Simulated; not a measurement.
# C2H8SSi2 at 11 levels of theory: results, times and hardware

C2H8SSi2 (SMILES C=C[SiH2]S[SiH3]) has 13 atoms, and is taken here as neutral and with spin multiplicity 1. A run at the CCSD(T)/def2-TZVPP level (300 basis functions) finished in 2.5 min, on 4 threads of an Intel Xeon at 2.6 GHz. Every run below took under five minutes.

Neighbour distances include: Si–S 2.13 to 2.14 Å, Si–C 1.85 Å, C–C 1.33 Å, Si–H 1.48 to 1.49 Å. Single points, run with an electronic-structure code. Each one ran with 4 threads of an Intel Xeon at 2.6 GHz.

| Method | Basis | Energy (hartree) | Correlation energy (hartree) | HOMO–LUMO gap (eV) | Dipole (D) | Wall time | Notes |
| --- | --- | --- | --- | --- | --- | --- | --- |
| LDA | def2-TZVPP (300 functions) | −1053.81105 | – | 4.18 | – | 1.7 s |  |
| BLYP-D4 | def2-TZVPP (300 functions) | −1058.25404 | – | 4.34 | – | 2.5 s |  |
| B97M-V | def2-TZVPP (300 functions) | −1058.04365 | – | 4.99 | – | 8.5 s |  |
| r²SCAN-D4 | def2-TZVPP (300 functions) | −1058.15965 | – | 4.83 | 1.18 | 4.9 s | also forces |
| HSE06-D4 | def2-TZVPP (300 functions) | −1057.78615 | – | 5.72 | – | 4.0 s |  |
| PBE0-D4 | def2-TZVPP (300 functions) | −1057.81266 | – | 6.50 | – | 3.7 s |  |
| r²SCANh-D4 | def2-TZVPP (300 functions) | −1058.15227 | – | 5.62 | – | 5.5 s |  |
| PBE-QIDH | def2-TZVPP (300 functions) | −1057.53609 | – | – | – | 7.0 s | 17 frozen orbitals |
| MP2 | def2-QZVPP (564 functions) | −1056.72689 | −0.80578 | – | – | 25 s | 17 frozen orbitals |
| RPA@PBE | def2-TZVPP (300 functions) | −1057.16009 | −1.33863 | – | – | 5.5 s | 17 frozen orbitals |
| CCSD(T) | def2-TZVPP (300 functions) | −1056.74387 | −0.85557 | – | – | 2.5 min | 17 frozen orbitals |

With matching settings and hardware, PBE-QIDH/def2-TZVPP took about 4.1 times as long as LDA/def2-TZVPP, RPA@PBE/def2-TZVPP about 3.2 times and CCSD(T)/def2-TZVPP about 88 times. No ratio to LDA/def2-TZVPP is drawn for r²SCAN-D4/def2-TZVPP or MP2/def2-QZVPP, since the runs differ in settings.

The CCSD(T)/def2-TZVPP run was launched with `dft run in.yaml --threads 4 --pin off --events-out ev --progress --plain --max-ram 10444MiB`.

Times are wall-clock times, each measured once on a shared host, where other jobs can slow it. The program was a development build of December 2026, and later builds may differ in speed. Unless noted, its times include a search for a lower state from other starts. The results hold for the settings shown, and need not be converged.
